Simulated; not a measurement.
Timings for Zn12Ga8N8O12: r²SCAN and HSE06

The system is an interface cell of composition Zn12Ga8N8O12. A run at the HSE06 level (40 atoms, 3×4×1 k mesh) took 51 s, on one NVIDIA H100 GPU and 4 threads of an AMD EPYC 7R13 (Zen 3). Every run below took under a minute.

Cell: 40 atoms, edges of 5.262, 3.230 and 27.633 Å, angles of 90°. Single points with forces, populations and analysis of states, run with an electronic-structure code. Settings: a 3×4×1 k mesh; no spin polarisation. Each run used one NVIDIA H100 GPU and 4 threads of an AMD EPYC 7R13 (Zen 3).

Method  Basis        Gap (eV)  Largest force (eV/Å)  Wall time
r²SCAN  PAW, 500 eV  1.14      0.098                 6.0 s
HSE06   PAW, 420 eV  1.99      0.162                 51 s

No cost ratio is given, since the runs differ in settings.

The HSE06 run was launched with:
    dft run in.yaml --threads 4 --pin off --max-ram 38950MiB --runs-dir r --events-out ev --progress --plain --backend cuda --devices 0, --max-vram 37GiB

Times are wall-clock times, each measured once on a host shared with other jobs, which makes it rough. Other jobs may have used the GPU too. The times of the program are those of a development build of December 2026. Gaps lie between the cell's highest filled and lowest empty level on the k mesh. The results hold for the settings shown, and need not be converged.
